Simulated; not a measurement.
# Zn48O47Cl at 2 levels of theory: results, times and hardware

The system is a supercell of composition Zn48O47Cl with a charge of +1 per cell. A run at the HSE06 level (96 atoms, 1×1×1 shifted k mesh) needed 67 s, on one NVIDIA H100 GPU and 4 threads of an AMD EPYC 7R13 (Zen 3). Every run below took under five minutes.

Cell: 96 atoms, edges of 9.690, 11.189 and 10.429 Å, angles of 90°, 11.78 Å³ per atom. Single points with forces, populations and analysis of states, run with an electronic-structure code. Settings: a 1×1×1 shifted k mesh; no spin polarisation; symmetry off. Each one ran with one NVIDIA H100 GPU and 4 threads of an AMD EPYC 7R13 (Zen 3).

| Method | Basis | Gap (eV) | Largest force (eV/Å) | Wall time |
| --- | --- | --- | --- | --- |
| r²SCAN | PAW, 500 eV | 2.24 | 0.061 | 9.5 s |
| HSE06 | PAW, 420 eV | 3.51 | 0.095 | 67 s |

No ratio is drawn from the two times, since the runs differ in settings.

The HSE06 run was launched with `dft run in.yaml --threads 4 --pin off --max-ram 42750MiB --runs-dir r --events-out ev --progress --plain --backend cuda --devices 0, --max-vram 37GiB`.

Times are wall-clock times, each measured once on a host shared with other jobs, which makes it rough. Other jobs may have used the GPU too. The program was a development build of December 2026, and later builds may differ in speed. Gaps lie between the cell's highest filled and lowest empty level on the k mesh. Results belong to these settings; their convergence is not shown here.
